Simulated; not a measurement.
# The cost of calculations on SeO2

The system is a crystal of composition SeO2. A relaxation of cell and atoms at the r²SCAN+rVV10 level (6 atoms, 6×6×8 k mesh) took 31 s, on 2 threads of an AMD EPYC 7R13 (Zen 3). Every run below took under a minute.

Starting cell: 6 atoms, space group P4_2/mnm, edges of 4.748, 4.748 and 3.126 Å, angles of 90°, 11.74 Å³ per atom. Relaxation of cell and atoms, run with an electronic-structure code. Settings: plane waves to 500 eV with PAW; a 6×6×8 k mesh; no spin polarisation. r²SCAN+rVV10 took 31 s on 2 threads of an AMD EPYC 7R13 (Zen 3). Result: relaxed volume 11.71 Å³/atom, no gap.

Starting cell: 6 atoms, space group P4_2/mnm, edges of 4.806, 4.806 and 3.158 Å, angles of 90°, 12.16 Å³ per atom. Relaxation of cell and atoms, computed with an electronic-structure code. Settings: plane waves to 420 eV with PAW; an 8×8×12 k mesh; no spin polarisation. PBE took 22 s on 1 thread of an Intel Xeon 6975P-C (Granite Rapids). Result: relaxed volume 12.16 Å³/atom, no gap.

The r²SCAN+rVV10 run was launched with `dft run input.yaml --threads 2 --pin off --max-ram 29491MiB --backend cpu --events-out ev --progress --plain --runs-dir out`.

Each time is the wall time of a single run on a shared host, where other jobs can slow it. The times of the program are those of a development build of December 2026. The results hold for the settings shown, and need not be converged.
